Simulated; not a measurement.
How long does CCSD(T) take for BSiNH4O?

BSiNH4O (SMILES NB1O[SiH2]1) has 8 atoms, and is taken here as neutral and with spin multiplicity 1. A run at the CCSD(T)/def2-TZVPP level (191 basis functions) finished in 37 s, on 2 threads of an Arm Neoverse V2.

Neighbour distances include: Si–O 1.73 Å, B–Si 1.89 Å, B–O 1.37 Å, B–N 1.38 Å. Single points, run with an electronic-structure code. Hardware for each run: 2 threads of an Arm Neoverse V2.

Method      Basis                       Energy (hartree)  Correlation energy (hartree)  HOMO–LUMO gap (eV)  Dipole (D)  Wall time  Notes
BLYP-D4     def2-TZVPP (191 functions)  −446.83731        –                             4.38                –           1.5 s
revPBE-D4   def2-TZVPP (191 functions)  −446.77437        –                             4.42                –           1.5 s
B97M-V      def2-TZVPP (191 functions)  −446.77466        –                             4.83                –           6.0 s
r²SCAN-D4   def2-TZVPP (191 functions)  −446.75980        –                             4.91                2.04        3.7 s      also forces
HSE06-D4    def2-TZVPP (191 functions)  −446.55517        –                             5.61                –           2.4 s
PBE0-D4     def2-TZVPP (191 functions)  −446.56993        –                             6.39                –           1.9 s
r²SCANh-D4  def2-TZVPP (191 functions)  −446.74915        –                             5.63                –           3.6 s
PBE-QIDH    def2-TZVPP (191 functions)  −446.45661        –                             –                   –           3.8 s      8 frozen orbitals
MP2         def2-QZVPP (361 functions)  −446.12820        −0.70963                      –                   –           12 s       8 frozen orbitals
RPA@PBE     def2-TZVPP (191 functions)  −446.43171        −1.07905                      –                   –           3.9 s      8 frozen orbitals
CCSD(T)     def2-TZVPP (191 functions)  −446.11691        −0.71496                      –                   –           37 s       8 frozen orbitals

On like hardware and at like settings, PBE-QIDH/def2-TZVPP took about 2.5 times as long as BLYP-D4/def2-TZVPP, RPA@PBE/def2-TZVPP about 2.6 times and CCSD(T)/def2-TZVPP about 24 times. No ratio to BLYP-D4/def2-TZVPP is drawn for r²SCAN-D4/def2-TZVPP or MP2/def2-QZVPP, since the runs differ in settings.

The CCSD(T)/def2-TZVPP run was launched with:
    dft run in.yaml --threads 2 --pin off --events-out ev --progress --plain --max-ram 4352MiB

Times are wall-clock times, each measured once on a shared host, where other jobs can slow it. The program was a development build of December 2026, and later builds may differ in speed. Unless noted, its times include a search for a lower state from other starts. The results hold for the settings shown, and need not be converged.
